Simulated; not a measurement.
How long does CCSD(T) take for C3H10OSi?

C3H10OSi (SMILES CC(C)[SiH2]O) has 15 atoms, and is taken here as neutral and with spin multiplicity 1. A run at the CCSD(T)/def2-TZVPP level (306 basis functions) finished in 12 min, on 4 threads of an Arm Neoverse V2.

Neighbour distances include: Si–O 1.65 Å, Si–C 1.88 Å, C–C 1.53 Å, Si–H 1.49 Å. Single points, run with an electronic-structure code. Each one ran with 4 threads of an Arm Neoverse V2.

Method      Basis                       Energy (hartree)  Correlation energy (hartree)  HOMO–LUMO gap (eV)  Dipole (D)  Wall time  Notes
LDA         def2-TZVPP (306 functions)  −482.33355        –                             5.75                –           1.5 s
revPBE-D4   def2-TZVPP (306 functions)  −485.09799        –                             5.96                –           2.5 s
B97M-V      def2-TZVPP (306 functions)  −485.10008        –                             6.48                –           10 s
r²SCAN-D4   def2-TZVPP (306 functions)  −485.05509        –                             6.69                1.55        5.5 s      also forces
HSE06-D4    def2-TZVPP (306 functions)  −484.82947        –                             7.30                –           3.5 s
PBE0-D4     def2-TZVPP (306 functions)  −484.84820        –                             8.07                –           3.4 s
r²SCANh-D4  def2-TZVPP (306 functions)  −485.04613        –                             7.45                –           6.0 s
B2PLYP      def2-TZVPP (306 functions)  −484.90580        –                             –                   –           6.5 s      9 frozen orbitals
MP2         def2-QZVPP (598 functions)  −484.34803        −0.96444                      –                   –           33 s       9 frozen orbitals
RPA@PBE     def2-TZVPP (306 functions)  −484.82728        −1.51841                      –                   –           6.5 s      9 frozen orbitals
CCSD(T)     def2-TZVPP (306 functions)  −484.35587        −0.99098                      –                   –           12 min     9 frozen orbitals

On like hardware and at like settings, B2PLYP/def2-TZVPP took about 4.3 times as long as LDA/def2-TZVPP, RPA@PBE/def2-TZVPP about 4.3 times and CCSD(T)/def2-TZVPP about 490 times. No ratio to LDA/def2-TZVPP is drawn for r²SCAN-D4/def2-TZVPP or MP2/def2-QZVPP, since the runs differ in settings.

The CCSD(T)/def2-TZVPP run was launched with:
    dft run in.yaml --threads 4 --pin off --events-out ev --progress --plain --max-ram 10444MiB

Each time is the wall time of a single run on a shared host, where other jobs can slow it. The program was a development build of December 2026, and later builds may differ in speed. Unless noted, its times include a search for a lower state from other starts. Results belong to these settings; their convergence is not shown here.
